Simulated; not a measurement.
# What PBE and PBE0 cost for C7H7FO

C7H7FO (SMILES OCc1ccccc1F) has 16 atoms, and is taken here as neutral and with spin multiplicity 1. A geometry optimisation at the PBE0-D4/def2-TZVP level (321 basis functions) finished in 2.2 min, on 4 threads of an Intel Xeon Platinum 8488C (Sapphire Rapids). Every run below took under five minutes.

Neighbour distances at the start include: C–F 1.35 Å, C–O 1.41 Å, C–C 1.40 to 1.52 Å, O–H 0.98 Å. Geometry optimisations, computed with an electronic-structure code.

| Method | Basis | Energy (hartree) | Dipole (D) | Wall time | Hardware |
| --- | --- | --- | --- | --- | --- |
| PBE-D4 | def2-SVP (161 functions) | −445.18147 | 1.44 | 21 s | 4 threads, Arm Neoverse V1 |
| HF | 6-31G* (149 functions) | −443.43843 | 1.86 | 32 s | 4 threads, Arm Neoverse V1 |
| PBE0-D4 | def2-TZVP (321 functions) | −445.70314 | 1.62 | 2.2 min | 4 threads, Intel Xeon Platinum 8488C (Sapphire Rapids) |

No ratio to PBE-D4/def2-SVP is drawn for PBE0-D4/def2-TZVP, since the runs differ in hardware and settings.

The PBE0-D4/def2-TZVP run was launched with `dft run input.yaml --threads 4 --pin off --max-ram 10240MiB --backend cpu --events-out ev --progress --plain --runs-dir out`.

Times are wall-clock times, each measured once on a shared host, where other jobs can slow it. The program was a development build of December 2026, and later builds may differ in speed. Unless noted, its times include a search for a lower state from other starts. Results belong to these settings; their convergence is not shown here.
